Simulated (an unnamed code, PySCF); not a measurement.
ZnNH3O: results and run times by method

ZnNH3O has 6 atoms, and is taken here as neutral and with spin multiplicity 1. A run at the CCSD(T)/def2-TZVPP level (168 basis functions) finished in 24 s in the unnamed code, on 4 threads of an Arm Neoverse V1.

Neighbour distances: Zn–O 1.77 Å, Zn–N 1.81 Å, O–H 0.96 Å, N–H 1.01 Å. The geometry need not be a minimum. Single points, computed with the unnamed code. Each run used 4 threads of an Arm Neoverse V1.

Method     Basis                       Energy (hartree)  Correlation energy (hartree)  HOMO–LUMO gap (eV)  Wall time  Notes
BLYP-D4    def2-TZVPP (168 functions)  −1911.32961       –                             –                   1.0 s
PBE-D4     def2-TZVPP (168 functions)  −1910.85526       –                             –                   1.0 s
B97M-V     def2-TZVPP (168 functions)  −1910.87165       –                             –                   3.8 s
r²SCAN-D4  def2-TZVPP (168 functions)  −1911.18395       –                             –                   2.1 s
B3LYP-D4   def2-TZVPP (168 functions)  −1911.32261       –                             –                   1.4 s
PBE0-D4    def2-TZVPP (168 functions)  −1910.87080       –                             6.43                1.4 s
ωB97M-V    def2-TZVPP (168 functions)  −1911.12044       –                             –                   4.0 s
PBE-QIDH   def2-TZVPP (168 functions)  −1910.60682       –                             –                   2.4 s      11 frozen orbitals
MP2        def2-QZVPP (304 functions)  −1910.04183       −1.05328                      –                   6.5 s      11 frozen orbitals
RPA@PBE    def2-TZVPP (168 functions)  −1910.23526       −1.35921                      –                   2.2 s      11 frozen orbitals
CCSD(T)    def2-TZVPP (168 functions)  −1909.90955       −0.97088                      –                   24 s       11 frozen orbitals

At the same numerical settings on the same kind of machine, PBE-QIDH/def2-TZVPP took about 2.4 times as long as PBE-D4/def2-TZVPP, RPA@PBE/def2-TZVPP about 2.2 times and CCSD(T)/def2-TZVPP about 24 times. No ratio to PBE-D4/def2-TZVPP is drawn for MP2/def2-QZVPP, since the runs differ in settings.

Neighbour distances: Zn–O 1.77 Å, Zn–N 1.81 Å, O–H 0.96 Å, N–H 1.01 Å. Single points, computed with PySCF 2.14.0. Each run used 1 thread of an Intel Xeon at 2.7 GHz.

Method   Basis                      Energy (hartree)  Correlation energy (hartree)  HOMO–LUMO gap (eV)  Dipole (D)  Notes
PBE      def2-TZVP (128 functions)  −1910.84852       –                             4.23                2.42        also forces
B3LYP    def2-TZVP (128 functions)  −1911.31413       –                             5.86                2.57        also forces
CCSD(T)  6-31G (51 functions)       −1909.00548       −0.48752                      –                   –           7 frozen orbitals

At the same numerical settings on the same kind of machine, B3LYP/def2-TZVP took about as long as PBE/def2-TZVP. No ratio to PBE/def2-TZVP is drawn for CCSD(T)/6-31G, since the runs differ in settings.

The CCSD(T)/def2-TZVPP run was launched with:
    dft run in.yaml --threads 4 --pin off --events-out ev --progress --plain --max-ram 9574MiB

Each time is the wall time of a single run on a host shared with other jobs, which makes it rough. The unnamed code was a development build of December 2026, and later builds may differ in speed. Unless noted, its times include a search for a lower state from other starts. Results belong to these settings; their convergence is not shown here.
